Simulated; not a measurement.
# What PBE and r²SCAN cost for BaMn2Sb2

The system is a crystal of composition BaMn2Sb2. A run at the r²SCAN level (5 atoms, 6×6×6 k mesh) took 35 s, on 2 threads of a virtual AMD Turin (Zen 5).

Cell: 5 atoms, space group I4/mmm, edges of 7.221 Å, angles of 143.4°, 143.4° and 52.7°, 26.57 Å³ per atom. Single points with forces and stress, computed with an electronic-structure code.

| Method | Basis | k mesh | Gap (eV) | Pressure (GPa) | Largest force (eV/Å) | Net moment (μB) | Wall time | Hardware | Notes |
| --- | --- | --- | --- | --- | --- | --- | --- | --- | --- |
| PBE | PAW, 420 eV | 12×12×12 | none | −8.5 | 1.609 | – | 52 s | 1 thread, Intel Xeon at 2.8 GHz (Skylake/Cascade Lake) | no spin polarisation; also fields on a grid |
| r²SCAN | PAW, 500 eV | 6×6×6 | none | 2.6 | 0.329 | 8.66 | 35 s | 2 threads, virtual AMD Turin (Zen 5) | spin-polarised; also populations |

No ratio is drawn from the two times, since the runs differ in hardware and settings.

The r²SCAN run was launched with `dft run input.yaml --threads 2 --pin off --max-ram 5120MiB --backend cpu --events-out ev --progress --plain --runs-dir out`.

Times are wall-clock times, each measured once on a host shared with other jobs, which makes it rough. The program was a development build of December 2026, and later builds may differ in speed. Some runs may not have reached the lowest state. The results hold for the settings shown, and need not be converged.
